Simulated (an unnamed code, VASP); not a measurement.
# Timings for LiF: PBE, G₀W₀@PBE and more

The system is a crystal of composition LiF.

Cell: 2 atoms, space group F-43m, edges of 3.033 Å, angles of 60°, 9.86 Å³ per atom. Single points, computed with the unnamed code. Settings: no spin polarisation.

| Method | Basis | k mesh | Gap (eV) | Pressure (GPa) | Hardware | Notes |
| --- | --- | --- | --- | --- | --- | --- |
| PBE | PAW, 420 eV | 10×10×10 | 7.93 | 3.0 | 2 threads, Arm Neoverse V1 | also forces, stress and bands on a path |
| r²SCAN | PAW, 500 eV | 8×8×8 | 8.66 | 0.0 | 2 threads, Arm Neoverse V1 | also forces and stress |
| HSE06 | PAW, 420 eV | 6×6×6 | 10.11 | 0.9 | 4 threads, Arm Neoverse V2 | also forces, stress and bands on a path |
| G₀W₀@HSE06 | PAW, 420 eV | 6×6×6 | 13.15 | – | 1 × NVIDIA H100 + 2 threads, AMD EPYC 7R13 (Zen 3) | 108 empty bands; screening to 180 eV; contour deformation |
| G₀W₀@PBE | PAW, 420 eV | 6×6×6 | 12.15 | – | 1 × NVIDIA H100 + 2 threads, AMD EPYC 7R13 (Zen 3) | 108 empty bands; screening to 180 eV; plasmon pole |
| G₀W₀@PBE0 | PAW, 420 eV | 6×6×6 | 13.37 | – | 1 × NVIDIA H100 + 2 threads, AMD EPYC 7R13 (Zen 3) | 108 empty bands; screening to 180 eV; contour deformation |

No ratio to PBE is drawn for the higher levels, since the runs differ in hardware or settings. The 13.15 eV of G₀W₀@HSE06 is a quasiparticle gap; its starting point has 10.11 eV. A busy host probably lengthened the runs of G₀W₀@HSE06 and G₀W₀@PBE0.

The cell is the same as above. Single points, computed with VASP 6.6.1. Settings: no spin polarisation.

| Method | Basis | k mesh | Gap (eV) | Wall time | Hardware | Notes |
| --- | --- | --- | --- | --- | --- | --- |
| PBE | PAW (F, Li_sv), 520 eV | 8×8×8 | 7.92 | 4.3 s | 1 MPI rank, Intel Xeon Platinum 8488C (Sapphire Rapids) |  |
| r²SCAN | PAW (F, Li_sv), 520 eV | 8×8×8 | 8.76 | 19 s | 1 MPI rank, Intel Xeon Platinum 8488C (Sapphire Rapids) | also fields on a grid |
| HF | PAW (F, Li_sv), 520 eV | 8×8×8 | 19.88 | 23 min | 1 MPI rank, Intel Xeon Platinum 8488C (Sapphire Rapids) | also fields on a grid |
| HSE06 | PAW (F, Li_sv), 520 eV | 8×8×8 | 10.09 | 20 min | 1 MPI rank, AMD EPYC 9R45 (Zen 5) |  |
| G₀W₀@PBE | PAW (F_GW, Li_GW), 500 eV | 6×6×6 | 12.30 | 2.6 min | 1 MPI rank, Intel Xeon 6975P-C (Granite Rapids) | 140 bands; screening to 200 eV; PRECFOCK = Fast |

No ratio to PBE is drawn for r²SCAN, HSE06 or G₀W₀@PBE, since the runs differ in hardware or settings. The gap is 2.17 eV wider with HSE06 than with PBE. The 12.30 eV of G₀W₀@PBE is a quasiparticle gap; its starting point has 7.92 eV. The times of r²SCAN, HF and HSE06 include a first step with PBE, which took 4.2 s, 4.5 s and 3.3 s. Of the 2.6 min for G₀W₀@PBE, the GW step itself took 2.4 min.

The starting cell is the same as above. Relaxation of cell and atoms, computed with VASP 6.6.1. Settings: plane waves to 600 eV with PAW (F, Li_sv); a 6×6×6 k mesh; no spin polarisation. HSE06 took 13 min with 1 MPI rank on an AMD EPYC 9R45 (Zen 5). Result: relaxed volume 9.96 Å³/atom, gap 10.03 eV.

The time of HSE06 includes a first step with PBE, which took 2.7 s.

Starting cell: 2 atoms, space group F-43m, edges of 3.086 Å, angles of 60°, 10.39 Å³ per atom. Relaxations of cell and atoms, computed with VASP 6.6.1. Settings: plane waves to 600 eV with PAW (F, Li_sv); a 10×10×10 k mesh; no spin polarisation.

| Method | Relaxed volume (Å³/atom) | Gap (eV) | Wall time | Hardware |
| --- | --- | --- | --- | --- |
| PBEsol | 9.96 | 7.69 | 42 s | 1 MPI rank, Intel Xeon Platinum 8375C (Ice Lake) |
| r²SCAN | 9.78 | 8.81 | 2.1 min | 1 MPI rank, AMD EPYC 9R45 (Zen 5) |

No ratio is drawn from the two times, since the runs differ in hardware. The cell relaxes to 9.78 Å³ per atom with r²SCAN, against 9.96 with PBEsol. The time of r²SCAN includes a first step with PBE, which took 7.2 s.

Each step of the r²SCAN (VASP, relaxation) run was launched with `mpirun -np 1 vasp_std > vasp.out`.

Times are wall-clock times, each measured once on a shared host, where other jobs can slow it. The unnamed code was a development build of December 2026. Gaps are read on the k mesh, which can miss the band edges. The results hold for the settings shown, and need not be converged.
